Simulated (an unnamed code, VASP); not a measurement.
# Au2ZnCl4 at 2 levels of theory: results, times and hardware

The system is a crystal of composition Au2ZnCl4. A relaxation of cell and atoms at the r²SCAN+rVV10 level (7 atoms, 6×8×2 k mesh) took 2.7 min in the unnamed code, on 4 threads of an Arm Neoverse V2.

Starting cell: 7 atoms, space group P2/m, edges of 4.477, 3.404 and 12.157 Å, angles of 90°, 92.1° and 90°, 26.46 Å³ per atom. Relaxation of cell and atoms, run with the unnamed code. Further output: fields on a grid. Settings: plane waves to 500 eV with PAW; a 6×8×2 k mesh; no spin polarisation. r²SCAN+rVV10 took 2.7 min on 4 threads of an Arm Neoverse V2. Result: relaxed volume 24.08 Å³/atom, gap 0.91 eV.

The cell is the same as at the start above. Single point with forces, stress and fields on a grid, run with VASP 6.6.1. Settings: plane waves to 500 eV with PAW (Au, Cl, Zn); a 4×6×4 k mesh; no spin polarisation; PBEsol, with 1 MPI rank on an Intel Xeon (Emerald Rapids). Result: gap 0.55 eV, pressure −0.1 GPa, largest force 0.031 eV/Å.

The r²SCAN+rVV10 run was launched with `dft run input.yaml --threads 4 --pin off --max-ram 4608MiB --backend cpu --events-out ev --progress --plain --runs-dir out`.

Each time is the wall time of a single run on a host shared with other jobs, which makes it rough. The times of the unnamed code are those of a development build of December 2026. Gaps are read on the k mesh, which can miss the band edges. The results hold for the settings shown, and need not be converged.
